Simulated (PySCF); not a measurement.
# C4H8O3Si at 2 levels of theory: results, times and hardware

C4H8O3Si (SMILES C=COC(=O)CO[SiH3]) has 16 atoms, and is taken here as neutral and with spin multiplicity 1. A TDDFT calculation at the PBE0/def2-SVPD level (237 basis functions) needed 44 s in PySCF, on 1 thread of an Arm Neoverse V1. Every run below took under a minute.

Neighbour distances include: Si–O 1.62 Å, C–O 1.20 to 1.38 Å, C–C 1.32 to 1.52 Å, Si–H 1.45 to 1.47 Å. TDDFT calculations with polarisability, computed with PySCF 2.14.0 (with in-house routines). Settings: density fitting.

| Method | Basis | Lowest singlet excitation (eV) | HOMO–LUMO gap (eV) | Wall time | Hardware | Notes |
| --- | --- | --- | --- | --- | --- | --- |
| LDA | IGLO-II (237 functions) | 5.15 | 4.71 | 12 s | 1 thread, Arm Neoverse V2 | 6 singlets and 2 triplets; Tamm–Dancoff; continuum solvent, chloroform |
| PBE0 | def2-SVPD (237 functions) | 5.80 | 7.00 | 44 s | 1 thread, Arm Neoverse V1 | 6 singlets and 2 triplets |

No ratio is drawn from the two times, since the runs differ in hardware and settings.

Each time is the wall time of a single run on a shared host, where other jobs can slow it. The results hold for the settings shown, and need not be converged.
